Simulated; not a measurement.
# Be4Se5: results and run times by method

Be4Se5 has 9 atoms, and is taken here as neutral and with spin multiplicity 1. A run at the RPA@PBE/def2-TZVP level (316 basis functions) needed 14 s, on one NVIDIA H100 GPU and 2 threads of an AMD EPYC 7R13 (Zen 3), building on an earlier run.

Neighbour distances: Se–Se 2.38 Å, Be–Se 2.13 to 2.22 Å, Be–Be 2.34 Å. Single points, run with an electronic-structure code. Settings: def2-TZVP (316 functions); no search from other starts; started from an earlier run. Each one ran with one NVIDIA H100 GPU and 2 threads of an AMD EPYC 7R13 (Zen 3).

| Method | Energy (hartree) | Correlation energy (hartree) | HOMO–LUMO gap (eV) | Dipole (D) | Wall time | Notes |
| --- | --- | --- | --- | --- | --- | --- |
| BLYP-D4 | −12067.35438 | – | 1.81 | – | 12 s |  |
| PBE-D4 | −12065.28681 | – | 1.80 | – | 13 s |  |
| r²SCAN-D4 | −12067.10353 | – | 2.25 | 1.61 | 11 s | also forces |
| BHLYP-D4 | −12067.12569 | – | 5.37 | – | 11 s |  |
| PBE0-D4 | −12065.69569 | – | 3.59 | – | 10 s |  |
| ωB97M-V | −12066.50654 | – | 7.34 | – | 17 s |  |
| MP2 | −12059.80251 | −1.63099 | – | – | 8.5 s | 45 frozen orbitals |
| RPA@PBE | −12060.52426 | −2.46359 | – | – | 14 s | 45 frozen orbitals |

No ratio to PBE-D4 is drawn for the higher levels, because of different settings or a start from an earlier run.

The RPA@PBE run was launched with `dft run in.yaml --threads 2 --pin off --events-out ev --progress --plain --max-ram 32768MiB --backend cuda --devices 0, --max-vram 18GiB`.

Each time is the wall time of a single run on a host shared with other jobs, which makes it rough. Other jobs may have used the GPU too. The program was a development build of December 2026, and later builds may differ in speed. Results belong to these settings; their convergence is not shown here.
